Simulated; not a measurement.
# The cost of calculations on C4H4Li

C4H4Li (SMILES [Li][C]1=CC[CH]1) has 9 atoms, and is taken here as neutral and with spin multiplicity 2. A run at the r²SCAN-D4/def2-SVP level (85 basis functions) took 2.7 s, on 2 threads of an Intel Xeon at 2.7 GHz. Every run below took under ten seconds.

Neighbour distances: C–C 1.41 to 1.51 Å, Li–C 1.89 Å, C–H 1.08 to 1.09 Å. Single points, run with an electronic-structure code. Settings: unrestricted. Hardware for each run: 2 threads of an Intel Xeon at 2.7 GHz.
- r²SCAN-D4 (def2-SVP, 85 functions; no search from other starts): 2.7 s; energy −161.99465 hartree
- HF (STO-3G, 29 functions): 0.73 s; energy −159.14878 hartree

No ratio is drawn from the two times, since the runs differ in settings. ⟨S²⟩ of the unrestricted determinant reaches 1.10, against 0.75 for a pure spin state.

The r²SCAN-D4/def2-SVP run was launched with `dft run input.yaml --threads 2 --pin off --max-ram 4350MiB --events-out events.jsonl --progress --plain --runs-dir runs`.

Each time is the wall time of a single run on a host shared with other jobs, which makes it rough. The program was a development build of December 2026, and later builds may differ in speed. Unless noted, its times include a search for a lower state from other starts. The results hold for the settings shown, and need not be converged.
